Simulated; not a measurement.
# Timings for C2H8SiSn: PBE, CCSD(T) and more

C2H8SiSn (SMILES C[SiH]1[CH2][SnH2]1) has 12 atoms, and is taken here as neutral and with spin multiplicity 1. A run at the CCSD(T)/def2-TZVPP level (266 basis functions) needed 4.5 min, on 4 threads of an Arm Neoverse V1.

Neighbour distances include: Sn–Si 2.48 Å, Sn–C 2.24 Å, Si–C 1.86 Å, Sn–H 1.70 Å. Single points, run with an electronic-structure code. Settings: core potential. Each one ran with 4 threads of an Arm Neoverse V1.

| Method | Basis | Energy (hartree) | Correlation energy (hartree) | HOMO–LUMO gap (eV) | Dipole (D) | Wall time | Notes |
| --- | --- | --- | --- | --- | --- | --- | --- |
| PBE-D4 | def2-TZVPP (266 functions) | −584.55467 | – | 3.66 | 1.42 | 3.2 s | also forces |
| r²SCAN-D4 | def2-TZVPP (266 functions) | −584.82432 | – | 4.06 | 1.47 | 6.5 s | also forces |
| PBE0-D4 | def2-TZVPP (266 functions) | −584.60913 | – | 5.35 | – | 3.9 s |  |
| ωB97M-V | def2-TZVPP (266 functions) | −584.68857 | – | 8.97 | 1.46 | 16 s | also forces |
| ωB97X-V | def2-TZVPP (266 functions) | −584.72976 | – | 9.32 | – | 11 s |  |
| B2PLYP | def2-TZVPP (266 functions) | −584.40281 | – | – | – | 7.5 s | 11 frozen orbitals |
| MP2 | def2-QZVPP (506 functions) | −583.73508 | −1.05574 | – | – | 28 s | 11 frozen orbitals |
| CCSD(T) | def2-TZVPP (266 functions) | −583.54841 | −0.88335 | – | – | 4.5 min | 11 frozen orbitals |

On like hardware and at like settings, r²SCAN-D4/def2-TZVPP took about 2.1 times as long as PBE-D4/def2-TZVPP, and ωB97M-V/def2-TZVPP about 4.9 times. No ratio to PBE-D4/def2-TZVPP is drawn for the other higher levels, since the runs differ in settings.

The CCSD(T)/def2-TZVPP run was launched with `dft run in.yaml --threads 4 --pin off --events-out ev --progress --plain --max-ram 10444MiB`.

Times are wall-clock times, each measured once on a shared host, where other jobs can slow it. The program was a development build of December 2026, and later builds may differ in speed. Unless noted, its times include a search for a lower state from other starts. The results hold for the settings shown, and need not be converged.
